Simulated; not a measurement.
How long does r²SCAN take for Li3AgCuN2?

The system is a periodic cell of composition Li3AgCuN2. A run at the r²SCAN level (7 atoms, 8×8×8 k mesh) took 3.6 min, on 1 thread of an Intel Xeon 6975P-C (Granite Rapids).

Cell: 7 atoms, space group P-1, edges of 5.370, 5.449 and 5.579 Å, angles of 115.1°, 111.7° and 94.6°, 18.82 Å³ per atom. Single points with forces, stress and populations, computed with an electronic-structure code. Settings: an 8×8×8 k mesh; spin-polarised. Each run used 1 thread of an Intel Xeon 6975P-C (Granite Rapids).

Method  Basis        Gap (eV)  Pressure (GPa)  Largest force (eV/Å)  Net moment (μB)  Wall time  Notes
PBE     PAW, 420 eV  none      0.0             0.002                 0.96             5.0 min    also bands on a path, DOS, Bader charges and fields on a grid
r²SCAN  PAW, 500 eV  none      −1.0            0.381                 1.00             3.6 min

No cost ratio is given, since the runs differ in settings.

The r²SCAN run was launched with:
    dft run input.yaml --threads 1 --pin off --max-ram 2560MiB --backend cpu --events-out ev --progress --plain --runs-dir out

Each time is the wall time of a single run on a host shared with other jobs, which makes it rough. The times of the program are those of a development build of December 2026. With spin, its times can include a search for a lower state. Some runs may not have reached the lowest state. The results hold for the settings shown, and need not be converged.
